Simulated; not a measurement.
How long does HSE06 take for Zn12Al8N8O12?

The system is an interface cell of composition Zn12Al8N8O12. A run at the HSE06 level (40 atoms, 3×4×1 k mesh) finished in 19 s, on one NVIDIA GB200 GPU and 8 threads of an Arm Neoverse V2. Every run below took under a minute.

Cell: 40 atoms, edges of 4.984, 3.114 and 28.293 Å, angles of 90°. Single points with forces, populations and analysis of states, run with an electronic-structure code. Settings: a 3×4×1 k mesh; no spin polarisation. Each run used one NVIDIA GB200 GPU and 8 threads of an Arm Neoverse V2.

Method  Basis        Gap (eV)  Largest force (eV/Å)  Wall time
r²SCAN  PAW, 500 eV  1.58      0.172                 3.3 s
HSE06   PAW, 420 eV  2.45      0.220                 19 s

No ratio is drawn from the two times, since the runs differ in settings.

The HSE06 run was launched with:
    dft run in.yaml --threads 8 --pin off --max-ram 118750MiB --runs-dir r --events-out ev --progress --plain --backend cuda --devices 0, --max-vram 170GiB

Times are wall-clock times, each measured once on a shared host, where other jobs can slow it. Other jobs may have used the GPU too. The program was a development build of December 2026, and later builds may differ in speed. Gaps lie between the cell's highest filled and lowest empty level on the k mesh. Results belong to these settings; their convergence is not shown here.
